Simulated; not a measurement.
GeSi2H2S at 3 levels of theory: results, times and hardware

GeSi2H2S (SMILES [SiH]1=[S]2#[Ge][SiH]12) has 6 atoms, and is taken here as neutral and with spin multiplicity 1. A run at the CCSD(T)/def2-SVP level (96 basis functions) needed 21 s, on 1 thread of an Intel Xeon at 2.5 GHz (Skylake/Cascade Lake).

Neighbour distances include: Ge–S 2.44 Å, Ge–Si 2.43 Å, Si–S 2.33 to 2.34 Å, Si–Si 2.36 Å. Single points, computed with an electronic-structure code. Hardware for each run: 1 thread of an Intel Xeon at 2.5 GHz (Skylake/Cascade Lake).

Method   Basis                       Energy (hartree)  Correlation energy (hartree)  HOMO–LUMO gap (eV)  Dipole (D)  Wall time  Notes
PBE0     def2-TZVPD (204 functions)  −3054.78840       –                             4.32                1.54        39 s       also forces
MP2      def2-TZVPP (202 functions)  −3052.58323       −0.64789                      –                   –           28 s       24 frozen orbitals
CCSD(T)  def2-SVP (96 functions)     −3051.91918       −0.59075                      –                   –           21 s       24 frozen orbitals

No ratio to PBE0/def2-TZVPD is drawn for MP2/def2-TZVPP or CCSD(T)/def2-SVP, since the runs differ in settings.

The CCSD(T)/def2-SVP run was launched with:
    dft run input.yaml --threads 1 --pin off --max-ram 2610MiB --events-out events.jsonl --progress --plain --runs-dir runs

Each time is the wall time of a single run on a host shared with other jobs, which makes it rough. The times of the program are those of a development build of December 2026. Unless noted, its times include a search for a lower state from other starts. The results hold for the settings shown, and need not be converged.
